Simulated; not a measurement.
# What PBE and CCSD(T) cost for Li6Cl5

Li6Cl5 has 11 atoms, and is taken here as neutral and with spin multiplicity 2. A run at the CCSD(T)/def2-SVP level (144 basis functions) finished in 1.8 min, on 4 threads of an Arm Neoverse V2, building on an earlier run. Every run below took under five minutes.

Neighbour distances: Li–Cl 2.31 to 2.55 Å, Li–Li 2.81 to 3.20 Å. Single points, run with an electronic-structure code. Settings: unrestricted; no search from other starts. Hardware for each run: 4 threads of an Arm Neoverse V2.

| Method | Basis | Energy (hartree) | Correlation energy (hartree) | Dipole (D) | Wall time | Notes |
| --- | --- | --- | --- | --- | --- | --- |
| PBE-D4 | def2-TZVP (269 functions) | −2345.75120 | – | 0.62 | 7.5 s | started from an earlier run; also forces |
| r²SCAN-D4 | def2-TZVP (269 functions) | −2346.66305 | – | – | 18 s | started from an earlier run |
| HF | STO-3G (75 functions) | −2317.80785 | – | – | 0.55 s |  |
| BHLYP-D4 | def2-TZVP (269 functions) | −2346.85237 | – | – | 18 s | started from an earlier run |
| PBE0-D4 | def2-TZVP (269 functions) | −2345.96961 | – | – | 18 s | started from an earlier run |
| B2PLYP | def2-TZVP (269 functions) | −2346.14397 | – | – | 17 s | 25 frozen orbitals; started from an earlier run |
| MP2 | def2-TZVP (269 functions) | −2344.11624 | −1.19891 | – | 9.5 s | 25 frozen orbitals; started from an earlier run |
| CCSD(T) | def2-SVP (144 functions) | −2342.95999 | −0.81436 | – | 1.8 min | 25 frozen orbitals; started from an earlier run |

No ratio to PBE-D4/def2-TZVP is drawn for the higher levels, since the runs differ in settings.

The CCSD(T)/def2-SVP run was launched with `dft run in.yaml --threads 4 --pin off --events-out ev --progress --plain --max-ram 4787MiB`.

Times are wall-clock times, each measured once on a host shared with other jobs, which makes it rough. The program was a development build of December 2026, and later builds may differ in speed. Results belong to these settings; their convergence is not shown here.
